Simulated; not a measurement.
# What PBE and PBE0 cost for B6Sb6

B6Sb6 has 12 atoms, and is taken here with a charge of −1 and with spin multiplicity 2. A run at the PBE0-D4/def2-SVP level (240 basis functions) took 33 s, on 4 threads of an Arm Neoverse V2. Every run below took under five minutes.

Neighbour distances: Sb–Sb 2.88 to 3.07 Å, B–Sb 2.24 to 2.76 Å, B–B 1.58 to 1.92 Å. Single points, run with an electronic-structure code. Settings: def2-SVP (240 functions); unrestricted; no search from other starts; core potential. Each run used 4 threads of an Arm Neoverse V2.
- PBE-D4 (started from an earlier run): 16 s; energy −1590.48003 hartree
- PBE0-D4: 33 s; energy −1590.55336 hartree

No ratio is drawn from the two times, since the runs differ in settings. The highest filled level lies above zero in at least one run, where the extra charge is then held only by the finite basis.

The starting geometry is the same as above. Geometry optimisation, run with an electronic-structure code. Settings: def2-SVP (240 functions); unrestricted; no search from other starts; core potential. r²SCAN-D4 took 3.8 min on 4 threads of an Arm Neoverse V2. Result: energy −1591.15254 hartree.

The PBE0-D4 run was launched with `dft run in.yaml --threads 4 --pin off --events-out ev --progress --plain --max-ram 6963MiB`.

Each time is the wall time of a single run on a shared host, where other jobs can slow it. The times of the program are those of a development build of December 2026. Results belong to these settings; their convergence is not shown here.
